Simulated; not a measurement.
# What PBE and r²SCAN cost for CaICl

The system is a sheet of composition CaICl. A run at the r²SCAN level (3 atoms, 6×6×1 k mesh) needed 3.3 min, on 1 thread of an Arm Neoverse N1.

Cell: 3 atoms, edges of 4.166, 4.166 and 30.448 Å, angles of 90°, 90° and 120°. Single points with forces, stress, bands on a path, DOS, Bader charges, populations and fields on a grid, computed with an electronic-structure code. Settings: a 6×6×1 k mesh; no spin polarisation. Hardware for each run: 1 thread of an Arm Neoverse N1.

| Method | Basis | Gap (eV) | Largest force (eV/Å) | Wall time |
| --- | --- | --- | --- | --- |
| LDA | PAW, 420 eV | 2.89 | 0.390 | 98 s |
| PBE | PAW, 420 eV | 3.08 | 0.001 | 96 s |
| r²SCAN | PAW, 500 eV | 3.44 | 0.052 | 3.3 min |

No ratio to PBE is drawn for r²SCAN, since the runs differ in settings.

The r²SCAN run was launched with `dft run input.yaml --threads 1 --pin off --max-ram 2048MiB --backend cpu --events-out ev --progress --plain --runs-dir out`.

Each time is the wall time of a single run on a host shared with other jobs, which makes it rough. The times of the program are those of a development build of December 2026. Gaps are read on the k mesh, which can miss the band edges. Results belong to these settings; their convergence is not shown here.
